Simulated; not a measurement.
# What PBE and PBE0 cost for SbAs2P

SbAs2P has 4 atoms, and is taken here as neutral and with spin multiplicity 3, which need not be its ground state. A run at the PBE0-D4/def2-TZVP level (183 basis functions) took 52 s, on 4 threads of an Intel Xeon at 2.5 GHz. Every run below took under five minutes.

Neighbour distances: Sb–As 2.63 Å, Sb–P 2.55 Å, As–As 2.44 Å, As–P 2.35 Å. Single points, computed with an electronic-structure code. Settings: def2-TZVP (183 functions); unrestricted; no search from other starts; core potential. Each run used 4 threads of an Intel Xeon at 2.5 GHz.
- PBE-D4 (started from an earlier run): 28 s; energy −5052.55409 hartree
- r²SCAN-D4 (started from an earlier run): 60 s; energy −5053.41739 hartree
- PBE0-D4: 52 s; energy −5052.70889 hartree

No ratio to PBE-D4 is drawn for r²SCAN-D4 or PBE0-D4, because of different settings or a start from an earlier run.

The PBE0-D4 run was launched with `dft run in.yaml --threads 4 --pin off --events-out ev --progress --plain --max-ram 3916MiB`.

Times are wall-clock times, each measured once on a shared host, where other jobs can slow it. The program was a development build of December 2026, and later builds may differ in speed. The results hold for the settings shown, and need not be converged.
